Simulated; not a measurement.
# Timings for CH5AsS: PBE, PBE0 and more

CH5AsS has 8 atoms, and is taken here with a charge of +1 and with spin multiplicity 2. A run at the PBE0-D4/def2-TZVP level (146 basis functions) needed 1.5 s, on 4 threads of an Intel Xeon 6975P-C (Granite Rapids), building on an earlier run.

Neighbour distances: As–S 2.23 Å, C–S 1.81 Å, As–H 1.52 Å, C–H 1.09 Å. Single points, run with an electronic-structure code. Settings: def2-TZVP (146 functions); unrestricted; no search from other starts; started from an earlier run. Each run used 4 threads of an Intel Xeon 6975P-C (Granite Rapids).

| Method | Energy (hartree) | Wall time |
| --- | --- | --- |
| PBE-D4 | −2674.32903 | 1.1 s |
| r²SCAN-D4 | −2674.82762 | 2.0 s |
| PBE0-D4 | −2674.43046 | 1.5 s |

No ratio to PBE-D4 is drawn for r²SCAN-D4 or PBE0-D4, because of a start from an earlier run.

The PBE0-D4 run was launched with `dft run in.yaml --threads 4 --pin off --events-out ev --progress --plain --max-ram 3916MiB`.

Each time is the wall time of a single run on a host shared with other jobs, which makes it rough. The program was a development build of December 2026, and later builds may differ in speed. The results hold for the settings shown, and need not be converged.
